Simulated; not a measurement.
# How long does CCSD(T) take for C2H5AlO?

C2H5AlO (SMILES C1[CH2][Al][OH+]1) has 9 atoms, and is taken here with a charge of +1 and with spin multiplicity 2. A run at the CCSD(T)/def2-SVP level (85 basis functions) finished in 8.7 s, on 2 threads of an Arm Neoverse V1. Every run below took under ten seconds.

Neighbour distances include: Al–O 1.91 Å, Al–C 2.00 Å, C–O 1.49 Å, C–C 1.52 Å. Single points, run with an electronic-structure code. Settings: unrestricted. Hardware for each run: 2 threads of an Arm Neoverse V1.
- MP2 (def2-TZVPP, 205 functions; 8 frozen orbitals): 4.8 s; energy −395.87125 hartree, correlation energy −0.61615 hartree
- CCSD(T) (def2-SVP, 85 functions; 8 frozen orbitals): 8.7 s; energy −395.53921 hartree, correlation energy −0.54675 hartree

No cost ratio is given, since the runs differ in settings.

Another geometry was used too. Neighbour distances include: Al–O 1.82 Å, Al–C 2.05 Å, C–O 1.48 Å, C–C 1.52 Å. Single point, run with an electronic-structure code. Settings: def2-SVP (85 functions); unrestricted; no search from other starts. r²SCAN-D4 took 2.7 s on 2 threads of an Arm Neoverse V1. Result: energy −396.28809 hartree.

The CCSD(T)/def2-SVP run was launched with `dft run input.yaml --threads 2 --pin off --max-ram 4350MiB --events-out events.jsonl --progress --plain --runs-dir runs`.

Each time is the wall time of a single run on a host shared with other jobs, which makes it rough. The program was a development build of December 2026, and later builds may differ in speed. Unless noted, its times include a search for a lower state from other starts. Results belong to these settings; their convergence is not shown here.
